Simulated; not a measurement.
# How long does CCSD(T) take for C4H6OSeSi?

C4H6OSeSi (SMILES Oc1[se]ccc1[SiH3]) has 13 atoms, and is taken here as neutral and with spin multiplicity 1. A run at the CCSD(T)/def2-SVP level (150 basis functions) finished in 1.7 min, on 2 threads of an Arm Neoverse V1. Every run below took under five minutes.

Neighbour distances include: C–Se 1.87 to 1.88 Å, Si–C 1.87 Å, C–O 1.34 Å, C–C 1.37 to 1.44 Å. Single points, run with an electronic-structure code. Hardware for each run: 2 threads of an Arm Neoverse V1.
- MP2 (def2-TZVPP, 329 functions; 19 frozen orbitals): 29 s; energy −2919.93538 hartree, correlation energy −1.27303 hartree
- CCSD(T) (def2-SVP, 150 functions; 19 frozen orbitals): 1.7 min; energy −2919.12612 hartree, correlation energy −1.12782 hartree

No ratio is drawn from the two times, since the runs differ in settings.

Another geometry was used too. Neighbour distances include: C–Se 1.87 Å, Si–C 1.88 Å, C–O 1.35 Å, C–C 1.35 to 1.43 Å. Single point, computed with an electronic-structure code. Settings: def2-SVP (150 functions); no search from other starts. r²SCAN-D4 took 5.1 s on 2 threads of an Arm Neoverse V1. Result: energy −2921.56265 hartree, HOMO–LUMO gap 4.22 eV.

The CCSD(T)/def2-SVP run was launched with `dft run input.yaml --threads 2 --pin off --max-ram 5220MiB --events-out events.jsonl --progress --plain --runs-dir runs`.

Times are wall-clock times, each measured once on a shared host, where other jobs can slow it. The times of the program are those of a development build of December 2026. Unless noted, its times include a search for a lower state from other starts. The results hold for the settings shown, and need not be converged.
